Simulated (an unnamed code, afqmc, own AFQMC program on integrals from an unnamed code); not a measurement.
Timings for TiClF2: PBE and more

TiClF2 has 4 atoms, and is taken here as neutral and with spin multiplicity 2.

Neighbour distances: Ti–Cl 2.20 Å, Ti–F 1.75 Å. Single points, run with the unnamed code. Settings: unrestricted.

Method   Basis                       Energy (hartree)  Correlation energy (hartree)  Wall time  Hardware                                           Notes
PBE      def2-TZVP (144 functions)   −1509.07766       –                             9.5 s      1 thread, AMD EPYC 7R13 (Zen 3)
r²SCAN   def2-TZVP (144 functions)   −1509.53258       –                             20 s       1 thread, AMD EPYC 7R13 (Zen 3)
B3LYP    def2-TZVP (144 functions)   −1509.69946       –                             21 s       1 thread, AMD EPYC 7R13 (Zen 3)
PBE0     def2-TZVP (144 functions)   −1509.12123       –                             20 s       1 thread, AMD EPYC 7R13 (Zen 3)
ωB97M-V  def2-TZVP (144 functions)   −1509.53617       –                             64 s       1 thread, AMD EPYC 7R13 (Zen 3)
B2PLYP   def2-TZVP (144 functions)   −1509.18337       –                             22 s       1 thread, AMD EPYC 7R13 (Zen 3)                    16 frozen orbitals
CCSD(T)  def2-TZVPP (168 functions)  −1507.97359       −0.83789                      22 s       1 × NVIDIA H100 + 1 thread, AMD EPYC 7R13 (Zen 3)  16 frozen orbitals
CCSD(T)  def2-QZVPP (277 functions)  −1508.08407       −0.91038                      59 s       1 × NVIDIA H100 + 1 thread, AMD EPYC 7R13 (Zen 3)  16 frozen orbitals

No ratio to PBE/def2-TZVP is drawn for the higher levels, because of different hardware or settings or searches for a lower state.

The geometry is the same as above. Single point, run with afqmc (an in-house AFQMC program). Settings: def2-TZVP (144 functions); unrestricted; 25 correlated electrons; integrals made beforehand; AFQMC/CISD (phaseless, with the CISD trial state; statistical error 0.30 millihartree). Result: energy −1507.96144 hartree.

Neighbour distances at the start: Ti–Cl 2.34 Å, Ti–F 1.88 to 1.89 Å. Geometry optimisation, run with the unnamed code. Settings: def2-SVP (77 functions); unrestricted. PBE0 took 19 s on one NVIDIA H100 GPU and 1 thread of an AMD EPYC 7R13 (Zen 3). Result: energy −1508.59987 hartree, dipole 0.57 D.

The AFQMC/CISD/def2-TZVP run was launched with:
    afqmc ham --method phaseless --trial cisd --walkers 500 --populations 10 --least-time 60 --time-step 0.005 --steps-per-block 50 --equilibration-blocks 40 --max-blocks 4000 --target-error 0.0003 --factor-cut 1e-05 --start spin_pure --seed 1412 --release-times 0.24,0.48,0.8,1.2 --release-step 0.04 --release-every 5 --taylor-order 6

Times are wall-clock times, each measured once on a shared host, where other jobs can slow it. Other jobs may have used the GPU too. The times of the unnamed code are those of a development build of December 2026. Unless noted, its times include a search for a lower state from other starts. Results belong to these settings; their convergence is not shown here.
